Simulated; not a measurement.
# Sn3Ge5: results and run times by method

Sn3Ge5 has 8 atoms, and is taken here as neutral and with spin multiplicity 3, which need not be its ground state. A run at the MP2/def2-SVP level (238 basis functions) took 61 s, on 4 threads of an Arm Neoverse V1, building on an earlier run.

Neighbour distances: Sn–Ge 2.76 to 2.92 Å, Ge–Ge 2.65 to 2.92 Å. Single points, run with an electronic-structure code. Settings: unrestricted; no search from other starts. Each run used 4 threads of an Arm Neoverse V1.

| Method | Basis | Energy (hartree) | Correlation energy (hartree) | Wall time | Notes |
| --- | --- | --- | --- | --- | --- |
| PBE-D4 | def2-SVP (238 functions) | −11025.34121 | – | 15 s | core potential; started from an earlier run |
| r²SCAN-D4 | def2-SVP (238 functions) | −11027.07930 | – | 40 s | core potential; started from an earlier run |
| HF | STO-3G (171 functions) | −28148.67736 | – | 32 s |  |
| B3LYP-D4 | def2-SVP (238 functions) | −11027.29899 | – | 40 s | core potential; started from an earlier run |
| BHLYP-D4 | def2-SVP (238 functions) | −11026.52885 | – | 42 s | core potential; started from an earlier run |
| PBE0-D4 | def2-SVP (238 functions) | −11025.59414 | – | 40 s | core potential; started from an earlier run |
| MP2 | def2-SVP (238 functions) | −11017.14805 | −1.47355 | 61 s | 57 frozen orbitals; core potential; started from an earlier run |

No ratio to PBE-D4/def2-SVP is drawn for the higher levels, because of a start from an earlier run. ⟨S²⟩ of the unrestricted determinant reaches 2.22, against 2.00 for a pure spin state.

The MP2/def2-SVP run was launched with `dft run in.yaml --threads 4 --pin off --events-out ev --progress --plain --max-ram 6963MiB`.

Times are wall-clock times, each measured once on a host shared with other jobs, which makes it rough. The program was a development build of December 2026, and later builds may differ in speed. Results belong to these settings; their convergence is not shown here.
